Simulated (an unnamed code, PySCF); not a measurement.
How long does CCSD(T) take for C4H7N?

C4H7N (SMILES CC#CCN) has 12 atoms, and is taken here as neutral and with spin multiplicity 1. A run at the CCSD(T)/def2-TZVPP level (253 basis functions) took 2.4 min in the unnamed code, on 4 threads of an Arm Neoverse V1.

Neighbour distances: C–N 1.46 Å, C–C 1.20 to 1.46 Å, N–H 1.01 Å, C–H 1.09 Å. Single points, computed with the unnamed code. Each run used 4 threads of an Arm Neoverse V1.

Method      Basis                       Energy (hartree)  Correlation energy (hartree)  HOMO–LUMO gap (eV)  Dipole (D)  Wall time  Notes
LDA         def2-TZVPP (253 functions)  −209.48229        –                             5.46                –           1.1 s
revPBE-D4   def2-TZVPP (253 functions)  −211.36762        –                             5.53                –           1.9 s
B97M-V      def2-TZVPP (253 functions)  −211.39812        –                             6.17                –           8.0 s
r²SCAN-D4   def2-TZVPP (253 functions)  −211.27466        –                             6.26                1.57        4.2 s      also forces
HSE06-D4    def2-TZVPP (253 functions)  −211.13879        –                             7.04                –           2.6 s
PBE0-D4     def2-TZVPP (253 functions)  −211.15152        –                             7.82                –           2.2 s
r²SCANh-D4  def2-TZVPP (253 functions)  −211.26507        –                             7.11                –           3.9 s
PBE-QIDH    def2-TZVPP (253 functions)  −211.11303        –                             –                   –           4.8 s      5 frozen orbitals
MP2         def2-QZVPP (495 functions)  −210.94127        −0.91687                      –                   –           21 s       5 frozen orbitals
RPA@PBE     def2-TZVPP (253 functions)  −211.36654        −1.39725                      –                   –           4.5 s      5 frozen orbitals
CCSD(T)     def2-TZVPP (253 functions)  −210.95009        −0.93517                      –                   –           2.4 min    5 frozen orbitals

On like hardware and at like settings, PBE-QIDH/def2-TZVPP took about 4.4 times as long as LDA/def2-TZVPP, RPA@PBE/def2-TZVPP about 4.1 times and CCSD(T)/def2-TZVPP about 130 times. No ratio to LDA/def2-TZVPP is drawn for r²SCAN-D4/def2-TZVPP or MP2/def2-QZVPP, since the runs differ in settings.

Another geometry was used too. Neighbour distances: C–N 1.46 Å, C–C 1.20 to 1.46 Å, N–H 1.02 Å, C–H 1.09 to 1.10 Å. NMR calculations, computed with PySCF 2.14.0 (with in-house routines). Settings: pcSseg-1 (120 functions); density fitting. Each one ran with 1 thread of an Intel Xeon 6975P-C (Granite Rapids).

Method  Mean C shielding (ppm)  Mean H shielding (ppm)  HOMO–LUMO gap (eV)  Notes
PW91    128.1                   29.56                   5.53
PBE0    133.4                   29.65                   8.00                also field gradients

The CCSD(T)/def2-TZVPP run was launched with:
    dft run in.yaml --threads 4 --pin off --events-out ev --progress --plain --max-ram 10444MiB

Each time is the wall time of a single run on a host shared with other jobs, which makes it rough. The unnamed code was a development build of December 2026, and later builds may differ in speed. Unless noted, its times include a search for a lower state from other starts. The results hold for the settings shown, and need not be converged.
